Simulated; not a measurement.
CuSi2NH6O: results and run times by method

CuSi2NH6O (SMILES [SiH3]O[SiH2][NH][Cu]) has 11 atoms, and is taken here as neutral and with spin multiplicity 1. A run at the r²SCAN-D4/def2-SVP level (125 basis functions) took 2.8 s, on 2 threads of an Arm Neoverse V2. Every run below took under ten seconds.

Neighbour distances include: Cu–N 1.82 Å, Si–O 1.60 to 1.63 Å, Si–N 1.70 Å, Si–H 1.46 to 1.47 Å. Single points, computed with an electronic-structure code. Each one ran with 2 threads of an Arm Neoverse V2.

Method     Basis                     Energy (hartree)  HOMO–LUMO gap (eV)  Wall time  Notes
r²SCAN-D4  def2-SVP (125 functions)  −2352.49866       1.70                2.8 s      no search from other starts
HF         STO-3G (52 functions)     −2322.69318       –                   3.3 s

No cost ratio is given, since the runs differ in settings.

The r²SCAN-D4/def2-SVP run was launched with:
    dft run input.yaml --threads 2 --pin off --max-ram 4350MiB --events-out events.jsonl --progress --plain --runs-dir runs

Each time is the wall time of a single run on a host shared with other jobs, which makes it rough. The program was a development build of December 2026, and later builds may differ in speed. Unless noted, its times include a search for a lower state from other starts. The results hold for the settings shown, and need not be converged.
